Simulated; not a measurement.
# Timings for W17Se35Br: PBE, HSE06 and more

The system is a supercell of composition W17Se35Br with a charge of −2 per cell. A run at the HSE06 level (53 atoms, 1×1×1 shifted k mesh) finished in 2.2 min, on one NVIDIA H100 GPU and 2 threads of an AMD EPYC 7R13 (Zen 3), building on an earlier run. Every run below took under five minutes.

Cell: 53 atoms, edges of 9.750, 9.750 and 12.826 Å, angles of 90°, 90° and 120°, 19.92 Å³ per atom. Single points with forces, run with an electronic-structure code. Settings: a 1×1×1 shifted k mesh; spin-polarised; total moment held. Each run used one NVIDIA H100 GPU and 2 threads of an AMD EPYC 7R13 (Zen 3).
- LDA (plane waves to 420 eV with PAW (an earlier set)): 8.3 s; gap 0.12 eV, largest force 0.507 eV/Å, net moment 1.00 μB
- PBE (plane waves to 550 eV with PAW (an earlier set)): 5.9 s; gap 0.18 eV, largest force 0.028 eV/Å, net moment 1.00 μB
- r²SCAN (plane waves to 500 eV with PAW (an earlier set)): 9.2 s; gap 0.33 eV, largest force 0.421 eV/Å, net moment 1.00 μB
- HSE06 (plane waves to 420 eV with PAW (an earlier set); started from an earlier run; also populations, field gradients and analysis of states): 2.2 min; largest force 0.604 eV/Å

No ratio to PBE is drawn for r²SCAN or HSE06, since the runs differ in settings. At one k point in this cell, the results of HSE06 may be off.

Each time is the wall time of a single run on a shared host, where other jobs can slow it. Other jobs may have used the GPU too. The times of the program are those of a development build of December 2026. With spin, its times can include a search for a lower state. Gaps lie between the cell's highest filled and lowest empty level on the k mesh. The 1×1×1 mesh is coarse, and a denser one would cost more. The results hold for the settings shown, and need not be converged.
